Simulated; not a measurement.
# Timings for C2H4BFOS: LDA, CCSD(T) and more

C2H4BFOS (SMILES COB(F)C=S) has 10 atoms, and is taken here as neutral and with spin multiplicity 1. A run at the CCSD(T)/def2-TZVPP level (253 basis functions) took 84 s, on 4 threads of an Intel Xeon 6975P-C (Granite Rapids).

Neighbour distances include: C–S 1.61 Å, C–O 1.41 Å, B–F 1.33 Å, B–O 1.33 Å. Single points, run with an electronic-structure code. Each one ran with 4 threads of an Intel Xeon 6975P-C (Granite Rapids).

| Method | Basis | Energy (hartree) | Correlation energy (hartree) | HOMO–LUMO gap (eV) | Dipole (D) | Wall time | Notes |
| --- | --- | --- | --- | --- | --- | --- | --- |
| LDA | def2-TZVPP (253 functions) | −673.38663 | – | 1.42 | – | 1.9 s |  |
| revPBE-D4 | def2-TZVPP (253 functions) | −676.79219 | – | 1.55 | – | 2.5 s |  |
| B97M-V | def2-TZVPP (253 functions) | −676.78561 | – | 1.96 | – | 7.5 s |  |
| r²SCAN-D4 | def2-TZVPP (253 functions) | −676.76428 | – | 1.81 | 1.80 | 4.4 s | also forces |
| HSE06-D4 | def2-TZVPP (253 functions) | −676.47040 | – | 2.90 | – | 3.5 s |  |
| PBE0-D4 | def2-TZVPP (253 functions) | −676.49161 | – | 3.69 | – | 3.1 s |  |
| r²SCAN0-D4 | def2-TZVPP (253 functions) | −676.72466 | – | 3.86 | – | 4.6 s |  |
| B2PLYP | def2-TZVPP (253 functions) | −676.61332 | – | – | – | 7.0 s | 10 frozen orbitals |
| MP2 | def2-QZVPP (475 functions) | −675.97262 | −1.15662 | – | – | 26 s | 10 frozen orbitals |
| RPA@PBE | def2-TZVPP (253 functions) | −676.42823 | −1.70591 | – | – | 7.0 s | 10 frozen orbitals |
| CCSD(T) | def2-TZVPP (253 functions) | −675.94641 | −1.15422 | – | – | 84 s | 10 frozen orbitals |

With matching settings and hardware, B2PLYP/def2-TZVPP took about 3.8 times as long as LDA/def2-TZVPP, RPA@PBE/def2-TZVPP about 3.8 times and CCSD(T)/def2-TZVPP about 45 times. No ratio to LDA/def2-TZVPP is drawn for r²SCAN-D4/def2-TZVPP or MP2/def2-QZVPP, since the runs differ in settings.

The CCSD(T)/def2-TZVPP run was launched with `dft run in.yaml --threads 4 --pin off --events-out ev --progress --plain --max-ram 10444MiB`.

Each time is the wall time of a single run on a shared host, where other jobs can slow it. The times of the program are those of a development build of December 2026. Unless noted, its times include a search for a lower state from other starts. The results hold for the settings shown, and need not be converged.
